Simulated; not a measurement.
# The cost of calculations on CH3STe

CH3STe (SMILES C[Te+]=S) has 6 atoms, and is taken here with a charge of +1 and with spin multiplicity 1. A run at the r²SCAN-D4/def2-SVP level (73 basis functions) took 0.90 s, on 2 threads of an Arm Neoverse V2. Every run below took under ten seconds.

Neighbour distances: Te–S 2.22 Å, C–Te 2.17 Å, C–H 1.09 Å. Single points, computed with an electronic-structure code. Each run used 2 threads of an Arm Neoverse V2.

| Method | Basis | Energy (hartree) | Wall time | Notes |
| --- | --- | --- | --- | --- |
| r²SCAN-D4 | def2-SVP (73 functions) | −705.70231 | 0.90 s | no search from other starts; core potential |
| HF | STO-3G (44 functions) | −6979.22364 | 0.32 s |  |

No ratio is drawn from the two times, since the runs differ in settings.

The r²SCAN-D4/def2-SVP run was launched with `dft run input.yaml --threads 2 --pin off --max-ram 4350MiB --events-out events.jsonl --progress --plain --runs-dir runs`.

Each time is the wall time of a single run on a shared host, where other jobs can slow it. The program was a development build of December 2026, and later builds may differ in speed. Unless noted, its times include a search for a lower state from other starts. Results belong to these settings; their convergence is not shown here.
